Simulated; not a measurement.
# How long does CCSD(T) take for C5H7GeNO?

C5H7GeNO (SMILES C=[N][GeH2][c]1ccco1) has 15 atoms, and is taken here as neutral and with spin multiplicity 1. A run at the CCSD(T)/def2-SVP level (165 basis functions) took 85 s, on 4 threads of an Arm Neoverse V1. Every run below took under five minutes.

Neighbour distances include: Ge–N 1.87 Å, Ge–C 1.94 Å, C–O 1.35 to 1.37 Å, C–N 1.27 Å. Single points, computed with an electronic-structure code. Each one ran with 4 threads of an Arm Neoverse V1.

| Method | Basis | Energy (hartree) | Correlation energy (hartree) | Wall time | Notes |
| --- | --- | --- | --- | --- | --- |
| MP2 | def2-TZVPP (363 functions) | −2399.64303 | −1.48008 | 16 s | 16 frozen orbitals |
| CCSD(T) | def2-SVP (165 functions) | −2398.84614 | −1.31777 | 85 s | 16 frozen orbitals |

No cost ratio is given, since the runs differ in settings.

Another geometry was used too. Neighbour distances include: Ge–N 1.83 Å, Ge–C 1.94 Å, C–O 1.34 to 1.35 Å, C–N 1.25 Å. Single point, computed with an electronic-structure code. Settings: def2-SVP (165 functions); no search from other starts. r²SCAN-D4 took 2.7 s on 4 threads of an Arm Neoverse V1. Result: energy −2400.97786 hartree.

The CCSD(T)/def2-SVP run was launched with `dft run input.yaml --threads 4 --pin off --max-ram 7830MiB --events-out events.jsonl --progress --plain --runs-dir runs`.

Each time is the wall time of a single run on a shared host, where other jobs can slow it. The times of the program are those of a development build of December 2026. Unless noted, its times include a search for a lower state from other starts. Results belong to these settings; their convergence is not shown here.
